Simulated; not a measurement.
# Timings for OF: PBE, CCSD(T) and more

OF has 2 atoms, and is taken here as neutral and with spin multiplicity 4, which need not be its ground state. A run at the CCSD(T)/def2-QZVPP level (114 basis functions) took 35 s, on 4 threads of an Arm Neoverse V2. Every run below took under a minute.

No bond of normal length joins O and F, which come within 1.74 Å. Single points, run with an electronic-structure code.

| Method | Basis | Energy (hartree) | Correlation energy (hartree) | Wall time | Hardware | Notes |
| --- | --- | --- | --- | --- | --- | --- |
| LDA | 6-31G (18 functions) | −173.62078 | – | 0.18 s | 1 thread, AMD EPYC 7R13 (Zen 3) | unrestricted |
| PBE | 6-31G (18 functions) | −174.64484 | – | 0.28 s | 1 thread, AMD EPYC 7R13 (Zen 3) | unrestricted |
| r²SCAN | 6-31G (18 functions) | −174.73572 | – | 0.70 s | 1 thread, AMD EPYC 7R13 (Zen 3) | unrestricted |
| HF | 6-31G (18 functions) | −174.11057 | – | 0.18 s | 1 thread, AMD EPYC 7R13 (Zen 3) | unrestricted |
| B3LYP | 6-31G (18 functions) | −174.80111 | – | 0.37 s | 1 thread, AMD EPYC 7R13 (Zen 3) | unrestricted |
| PBE0 | 6-31G (18 functions) | −174.62708 | – | 0.42 s | 1 thread, AMD EPYC 7R13 (Zen 3) | unrestricted |
| ωB97M-V | 6-31G (18 functions) | −174.74823 | – | 1.7 s | 1 thread, AMD EPYC 7R13 (Zen 3) | unrestricted |
| B2PLYP | 6-31G (18 functions) | −174.62470 | – | 0.67 s | 1 thread, AMD EPYC 7R13 (Zen 3) | 2 frozen orbitals; unrestricted |
| RPA@PBE | 6-31G (18 functions) | −174.40101 | −0.39928 | 0.43 s | 1 thread, AMD EPYC 7R13 (Zen 3) | 2 frozen orbitals; unrestricted |
| CCSD(T) | 6-31G (18 functions) | −174.29240 | −0.18184 | 1.0 s | 1 thread, AMD EPYC 7R13 (Zen 3) | 2 frozen orbitals; unrestricted |
| CCSD(T) | def2-QZVPP (114 functions) | −174.65944 | −0.45456 | 35 s | 4 threads, Arm Neoverse V2 | 2 frozen orbitals; unrestricted |
| CCSDT(Q) | 6-31G (18 functions) | −174.29834 | −0.18776 | 4.9 s | 1 thread, AMD EPYC 7R13 (Zen 3) | 2 frozen orbitals; unrestricted |
| CCSDTQ | 6-31G (18 functions) | −174.29627 | −0.18569 | 53 s | 1 × NVIDIA H100 + 2 threads, AMD EPYC 7R13 (Zen 3) | 2 frozen orbitals; unrestricted |
| full CI | 6-31G (18 functions) | −174.29621 | – | 15 s | 1 × NVIDIA H100 + 2 threads, AMD EPYC 7R13 (Zen 3) | 2 frozen orbitals; restricted open-shell |

No ratio to PBE/6-31G is drawn for the higher levels, because of different hardware or settings or searches for a lower state. CCSDTQ/6-31G lies 3.87 millihartree below CCSD(T)/6-31G. The T1 diagnostic reaches 0.086, so coupled cluster is less dependable here than usual. A busy host probably lengthened the run of full CI/6-31G.

The CCSD(T)/def2-QZVPP run was launched with `dft run in.yaml --threads 4 --pin off --events-out ev --progress --plain --max-ram 9574MiB`.

Times are wall-clock times, each measured once on a host shared with other jobs, which makes it rough. Other jobs may have used the GPU too. The program was a development build of December 2026, and later builds may differ in speed. Unless noted, its times include a search for a lower state from other starts. Results belong to these settings; their convergence is not shown here.
